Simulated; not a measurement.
# AlH2BrF2 at 2 levels of theory: results, times and hardware

AlH2BrF2 has 6 atoms, and is taken here as neutral and with spin multiplicity 1. A geometry optimisation at the B3LYP/def2-SVP level (88 basis functions) needed 13 s, on 2 threads of an Intel Xeon Platinum 8488C (Sapphire Rapids).

Neighbour distances at the start: Al–F 1.66 to 1.68 Å, Br–H 1.50 Å, Al–H 1.56 Å. No bond of normal length joins AlHF2 and HBr, which come within 2.12 Å. Geometry optimisation, computed with an electronic-structure code. Settings: def2-SVP (88 functions). B3LYP took 13 s on 2 threads of an Intel Xeon Platinum 8488C (Sapphire Rapids). Result: energy −3017.12531 hartree, dipole 2.51 D.

Neighbour distances at the start: Al–F 1.64 Å, Br–H 1.52 Å, Al–H 1.57 Å. No bond of normal length joins AlHF2 and HBr, which come within 1.86 Å. Geometry optimisation, run with an electronic-structure code. Settings: def2-mTZVP (102 functions). LDA took 32 s on 2 threads of an Arm Neoverse V2. Result: energy −3011.80689 hartree, dipole 4.03 D.

The B3LYP/def2-SVP run was launched with `dft run input.yaml --threads 2 --pin off --max-ram 3072MiB --backend cpu --events-out ev --progress --plain --runs-dir out`.

Each time is the wall time of a single run on a shared host, where other jobs can slow it. The program was a development build of December 2026, and later builds may differ in speed. Unless noted, its times include a search for a lower state from other starts. Results belong to these settings; their convergence is not shown here.
